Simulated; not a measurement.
The cost of calculations on WMo3Se8

The system is a crystal of composition WMo3Se8. A run at the HSE06 level (12 atoms, 4×2×4 k mesh) took 3.3 min, on one NVIDIA H100 GPU and 2 threads of an AMD EPYC 7R13 (Zen 3).

Cell: 12 atoms, space group Pmm2, edges of 3.304, 13.105 and 5.724 Å, angles of 90°, 20.65 Å³ per atom. Single points with forces, stress and bands on a path, computed with an electronic-structure code. Settings: no spin polarisation. Hardware for each run: one NVIDIA H100 GPU and 2 threads of an AMD EPYC 7R13 (Zen 3).

Method  Basis        k mesh  Gap (eV)  Pressure (GPa)  Largest force (eV/Å)  Wall time  Notes
PBE     PAW, 420 eV  8×2×4   0.92      2.8             0.253                 21 s       also fields on a grid
r²SCAN  PAW, 500 eV  8×2×4   1.04      1.3             0.039                 32 s
HSE06   PAW, 420 eV  4×2×4   1.47      −1.7            0.359                 3.3 min
PBE0    PAW, 420 eV  4×2×4   2.13      −1.7            0.349                 2.9 min    also fields on a grid

No ratio to PBE is drawn for r²SCAN, HSE06 or PBE0, since the runs differ in settings. A busy host probably lengthened the runs of PBE and r²SCAN.

Starting cell: 12 atoms, space group Pmm2, edges of 3.326, 5.760 and 13.557 Å, angles of 90°, 21.64 Å³ per atom. Relaxations of cell and atoms, computed with an electronic-structure code. Further output: fields on a grid. Settings: an 8×6×2 k mesh; no spin polarisation. Each run used 4 threads of an Intel Xeon Platinum 8259CL (Cascade Lake).

Method        Basis        Relaxed volume (Å³/atom)  Gap (eV)  Wall time
PBEsol        PAW, 420 eV  20.30                     0.92      4.7 min
r²SCAN+rVV10  PAW, 500 eV  20.66                     1.02      12 min

No ratio is drawn from the two times, since the runs differ in settings.

The r²SCAN+rVV10 run was launched with:
    dft run input.yaml --threads 4 --pin off --max-ram 10240MiB --backend cpu --events-out ev --progress --plain --runs-dir out

Times are wall-clock times, each measured once on a shared host, where other jobs can slow it. Other jobs may have used the GPU too. The times of the program are those of a development build of December 2026. Gaps are read on the k mesh, which can miss the band edges. The results hold for the settings shown, and need not be converged.
